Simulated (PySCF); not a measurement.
# Timings for C3H3LuO6: PBE, CAM-B3LYP and more

C3H3LuO6 has 13 atoms, and is taken here as neutral and with spin multiplicity 1. A run at the CAM-B3LYP level (174 basis functions) finished in 17 s in PySCF, on 4 threads of an Arm Neoverse V1, building on an earlier run. Every run below took under a minute.

Neighbour distances: Lu–O 2.28 Å, Lu–C 2.62 Å, C–O 1.27 Å, C–H 1.11 Å. Single points with forces, run with PySCF 2.14.0. Settings: Lu lcecp-1-SVP with ECP60, O def2-SVP, C def2-SVP, H def2-SVP (174 functions); density fitting; 14 f electrons in the core, outside the multiplicity; started from an earlier run. Each one ran with 4 threads of an Arm Neoverse V1.

| Method | Energy (hartree) | HOMO–LUMO gap (eV) | Wall time |
| --- | --- | --- | --- |
| PBE | −606.75836 | 5.35 | 12 s |
| TPSS | −607.41796 | 5.62 | 18 s |
| CAM-B3LYP | −607.11788 | 10.87 | 17 s |
| ωB97X | −607.20931 | 13.01 | 17 s |

No ratio to PBE is drawn for TPSS, CAM-B3LYP or ωB97X, because of a start from an earlier run.

The CAM-B3LYP run was launched with `OMP_NUM_THREADS=4 python run.py`.

Each time is the wall time of a single run on a host shared with other jobs, which makes it rough. Results belong to these settings; their convergence is not shown here.
